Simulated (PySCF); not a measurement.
# C6H5BrO3: results and run times by method

C6H5BrO3 (SMILES COc1cc(=O)c(Br)co1) has 15 atoms, and is taken here as neutral and with spin multiplicity 1. An NMR calculation at the PBE0/def2-SVP level (183 basis functions) took 69 s in PySCF, on 1 thread of an AMD EPYC. Every run below took under five minutes.

Neighbour distances: C–Br 1.90 Å, C–O 1.21 to 1.42 Å, C–C 1.34 to 1.47 Å, C–H 1.08 to 1.10 Å. NMR calculation, run with PySCF 2.14.0 (with in-house routines). Settings: def2-SVP (183 functions); density fitting. PBE0 took 69 s on 1 thread of an AMD EPYC. Result: mean C shielding 68.9 ppm, mean H shielding 26.91 ppm, HOMO–LUMO gap 6.03 eV.

Another geometry was used too. Neighbour distances: C–Br 1.88 Å, C–O 1.21 to 1.41 Å, C–C 1.34 to 1.47 Å, C–H 1.08 to 1.09 Å. Single point, run with PySCF 2.14.0 (with in-house routines). Settings: def2-SVP (183 functions); density fitting. B3LYP took 30 s on 1 thread of an AMD EPYC. Result: energy −3030.81009 hartree, HOMO–LUMO gap 5.62 eV, dipole 4.61 D.

Times are wall-clock times, each measured once on a shared host, where other jobs can slow it. Results belong to these settings; their convergence is not shown here.
